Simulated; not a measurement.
# The cost of calculations on MgLa2O4

The system is a crystal of composition MgLa2O4. A run at the HSE06 level (7 atoms, 6×6×6 k mesh) needed 5.5 min, on 4 threads of an Arm Neoverse V1.

Cell: 7 atoms, space group I4/mmm, edges of 6.847 Å, angles of 147°, 147° and 47.4°, 13.56 Å³ per atom. Single points with forces, stress and bands on a path, run with an electronic-structure code. Settings: no spin polarisation. Hardware for each run: 4 threads of an Arm Neoverse V1.

| Method | Basis | k mesh | Gap (eV) | Pressure (GPa) | Largest force (eV/Å) | Wall time |
| --- | --- | --- | --- | --- | --- | --- |
| PBE | PAW, 420 eV | 10×10×10 | 2.46 | 2.5 | 0.098 | 8.7 s |
| r²SCAN | PAW, 500 eV | 10×10×10 | 2.87 | 0.0 | 0.003 | 15 s |
| HSE06 | PAW, 420 eV | 6×6×6 | 3.83 | −1.2 | 0.106 | 5.5 min |
| PBE0 | PAW, 420 eV | 6×6×6 | 4.56 | −1.2 | 0.098 | 5.5 min |

No ratio to PBE is drawn for r²SCAN, HSE06 or PBE0, since the runs differ in settings.

Starting cell: 7 atoms, space group I4/mmm, edges of 6.866 Å, angles of 146.8°, 146.8° and 47.7°, 13.83 Å³ per atom. Relaxations of cell and atoms, run with an electronic-structure code. Settings: an 8×8×8 k mesh; no spin polarisation. Hardware for each run: 4 threads of an Arm Neoverse V1.

| Method | Basis | Relaxed volume (Å³/atom) | Gap (eV) | Wall time | Notes |
| --- | --- | --- | --- | --- | --- |
| PBEsol | PAW, 420 eV | 13.32 | 2.36 | 31 s |  |
| r²SCAN | PAW, 500 eV | 13.56 | 2.87 | 57 s | also fields on a grid |

No ratio is drawn from the two times, since the runs differ in settings.

The HSE06 run was launched with `dft run input.yaml --threads 4 --pin off --max-ram 5529MiB --backend cpu --events-out ev --progress --plain --runs-dir out`.

Times are wall-clock times, each measured once on a shared host, where other jobs can slow it. The program was a development build of December 2026, and later builds may differ in speed. Gaps are read on the k mesh, which can miss the band edges. The results hold for the settings shown, and need not be converged.
